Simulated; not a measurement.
# How long does CCSD(T) take for CH2S3?

CH2S3 (SMILES S.S=C=S) has 6 atoms, and is taken here as neutral and with spin multiplicity 1. A run at the CCSD(T)/def2-TZVPPD level (224 basis functions) finished in 31 s, on 4 threads of an Intel Xeon at 2.6 GHz. Every run below took under a minute.

Neighbour distances: C–S 1.55 Å, S–H 1.34 Å. No bond of normal length joins H2S and CS2, which come within 3.06 Å. Single points, computed with an electronic-structure code. Hardware for each run: 4 threads of an Intel Xeon at 2.6 GHz.

| Method | Basis | Energy (hartree) | Correlation energy (hartree) | HOMO–LUMO gap (eV) | Wall time | Notes |
| --- | --- | --- | --- | --- | --- | --- |
| BLYP-D4 | def2-TZVPPD (224 functions) | −1233.94579 | – | – | 1.9 s |  |
| PBE-D4 | def2-TZVPPD (224 functions) | −1233.39005 | – | – | 1.6 s |  |
| B97M-V | def2-TZVPPD (224 functions) | −1233.63992 | – | – | 4.6 s |  |
| r²SCAN-D4 | def2-TZVPPD (224 functions) | −1233.83918 | – | – | 2.6 s |  |
| HF | STO-3G (34 functions) | −1218.03411 | – | – | 0.15 s |  |
| B3LYP-D4 | def2-TZVPPD (224 functions) | −1234.00298 | – | – | 2.2 s |  |
| PBE0-D4 | def2-TZVPPD (224 functions) | −1233.47537 | – | 5.25 | 2.2 s |  |
| ωB97M-V | def2-TZVPPD (224 functions) | −1233.85413 | – | – | 6.5 s |  |
| B2PLYP | def2-TZVPPD (224 functions) | −1233.53130 | – | – | 3.7 s | 16 frozen orbitals |
| MP2 | def2-QZVPPD (366 functions) | −1232.44490 | −0.74506 | – | 11 s | 16 frozen orbitals |
| CCSD(T) | def2-TZVPPD (224 functions) | −1232.43887 | −0.77270 | – | 31 s | 16 frozen orbitals |

At the same numerical settings on the same kind of machine, ωB97M-V/def2-TZVPPD took about 4.2 times as long as PBE-D4/def2-TZVPPD, B2PLYP/def2-TZVPPD about 2.4 times and CCSD(T)/def2-TZVPPD about 20 times. No ratio to PBE-D4/def2-TZVPPD is drawn for MP2/def2-QZVPPD, since the runs differ in settings.

The CCSD(T)/def2-TZVPPD run was launched with `dft run in.yaml --threads 4 --pin off --events-out ev --progress --plain --max-ram 9574MiB`.

Each time is the wall time of a single run on a host shared with other jobs, which makes it rough. The program was a development build of December 2026, and later builds may differ in speed. Unless noted, its times include a search for a lower state from other starts. The results hold for the settings shown, and need not be converged.
